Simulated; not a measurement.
# How long does r²SCAN take for C2H11NSi2?

C2H11NSi2 (SMILES C[SiH2]C(N)[SiH3]) has 16 atoms, and is taken here as neutral and with spin multiplicity 1. A run at the r²SCAN-D4/def2-SVP level (133 basis functions) needed 1.7 s, on 2 threads of an Intel Xeon 6975P-C (Granite Rapids). Every run below took under ten seconds.

Neighbour distances include: Si–C 1.90 to 1.91 Å, C–N 1.47 Å, Si–H 1.46 to 1.47 Å, N–H 1.01 to 1.02 Å. Single points, computed with an electronic-structure code. Each run used 2 threads of an Intel Xeon 6975P-C (Granite Rapids).

| Method | Basis | Energy (hartree) | HOMO–LUMO gap (eV) | Wall time | Notes |
| --- | --- | --- | --- | --- | --- |
| r²SCAN-D4 | def2-SVP (133 functions) | −716.13554 | 5.56 | 1.7 s | no search from other starts |
| HF | STO-3G (44 functions) | −706.17865 | – | 0.18 s |  |

No ratio is drawn from the two times, since the runs differ in settings.

The r²SCAN-D4/def2-SVP run was launched with `dft run input.yaml --threads 2 --pin off --max-ram 5220MiB --events-out events.jsonl --progress --plain --runs-dir runs`.

Times are wall-clock times, each measured once on a shared host, where other jobs can slow it. The times of the program are those of a development build of December 2026. Unless noted, its times include a search for a lower state from other starts. The results hold for the settings shown, and need not be converged.
